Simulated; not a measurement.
# Timings for Sr6O5: PBE, PBE0 and more

Sr6O5 has 11 atoms, and is taken here with a charge of +1 and with spin multiplicity 2. A run at the PBE0-D4/def2-TZVP level (353 basis functions) needed 24 s, on 4 threads of an Intel Xeon 6975P-C (Granite Rapids). Every run below took under a minute.

Neighbour distances: Sr–Sr 3.42 to 4.27 Å, Sr–O 2.26 to 2.34 Å. Single points, run with an electronic-structure code. Settings: def2-TZVP (353 functions); unrestricted; no search from other starts; core potential. Each one ran with 4 threads of an Intel Xeon 6975P-C (Granite Rapids).

| Method | Energy (hartree) | Wall time | Notes |
| --- | --- | --- | --- |
| PBE-D4 | −560.65661 | 9.5 s | started from an earlier run |
| r²SCAN-D4 | −560.94339 | 20 s | started from an earlier run |
| PBE0-D4 | −560.57146 | 24 s |  |

No ratio to PBE-D4 is drawn for r²SCAN-D4 or PBE0-D4, because of different settings or a start from an earlier run.

The PBE0-D4 run was launched with `dft run in.yaml --threads 4 --pin off --events-out ev --progress --plain --max-ram 6963MiB`.

Times are wall-clock times, each measured once on a shared host, where other jobs can slow it. The program was a development build of December 2026, and later builds may differ in speed. Results belong to these settings; their convergence is not shown here.
